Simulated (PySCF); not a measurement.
# C5H13NSi: results and run times by method

C5H13NSi (SMILES C=C[SiH](CC)NC) has 20 atoms, and is taken here as neutral and with spin multiplicity 1. An NMR calculation at the PBE0/pcSseg-1 level (191 basis functions) needed 26 s in PySCF, on 1 thread of an Intel Xeon 6975P-C (Granite Rapids). Every run below took under a minute.

Neighbour distances include: Si–N 1.72 Å, Si–C 1.89 to 1.90 Å, C–N 1.44 Å, C–C 1.32 to 1.52 Å. NMR calculations with field gradients, computed with PySCF 2.14.0 (with in-house routines). Settings: density fitting. Each one ran with 1 thread of an Intel Xeon 6975P-C (Granite Rapids).
- PW91 (6-31G, 93 functions; continuum solvent, acetone; also a triplet excitation): 13 s; mean C shielding 133.7 ppm, mean H shielding 29.97 ppm, HOMO–LUMO gap 3.92 eV
- PBE0 (pcSseg-1, 191 functions): 26 s; mean C shielding 118.5 ppm, mean H shielding 28.89 ppm, HOMO–LUMO gap 6.32 eV

No cost ratio is given, since the runs differ in settings.

Each time is the wall time of a single run on a shared host, where other jobs can slow it. The results hold for the settings shown, and need not be converged.
